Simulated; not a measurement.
AlGe2HCl: results and run times by method

AlGe2HCl (SMILES [Cl][Al]1[Ge+]=[GeH]1) has 5 atoms, and is taken here with a charge of +1 and with spin multiplicity 3, which need not be its ground state. A run at the PBE0/def2-TZVPD level (206 basis functions) needed 74 s, on 1 thread of an Intel Xeon at 2.5 GHz (Skylake/Cascade Lake). Every run below took under five minutes.

Neighbour distances: Ge–Ge 2.24 Å, Al–Ge 2.44 to 2.63 Å, Al–Cl 2.04 Å, Ge–H 1.54 Å. Single point, computed with an electronic-structure code. Settings: def2-TZVPD (206 functions); unrestricted. PBE0 took 74 s on 1 thread of an Intel Xeon at 2.5 GHz (Skylake/Cascade Lake). Result: energy −4856.22022 hartree.

Another geometry was used too. Neighbour distances: Ge–Ge 2.31 Å, Al–Ge 2.52 to 2.54 Å, Al–Cl 1.99 Å, Ge–H 1.58 Å. Single point, computed with an electronic-structure code. Settings: def2-SVP (105 functions); unrestricted; no search from other starts. r²SCAN-D4 took 13 s on 1 thread of an Intel Xeon at 2.5 GHz (Skylake/Cascade Lake). Result: energy −4856.17523 hartree.

The PBE0/def2-TZVPD run was launched with:
    dft run input.yaml --threads 1 --pin off --max-ram 2610MiB --events-out events.jsonl --progress --plain --runs-dir runs

Times are wall-clock times, each measured once on a host shared with other jobs, which makes it rough. The program was a development build of December 2026, and later builds may differ in speed. Unless noted, its times include a search for a lower state from other starts. The results hold for the settings shown, and need not be converged.
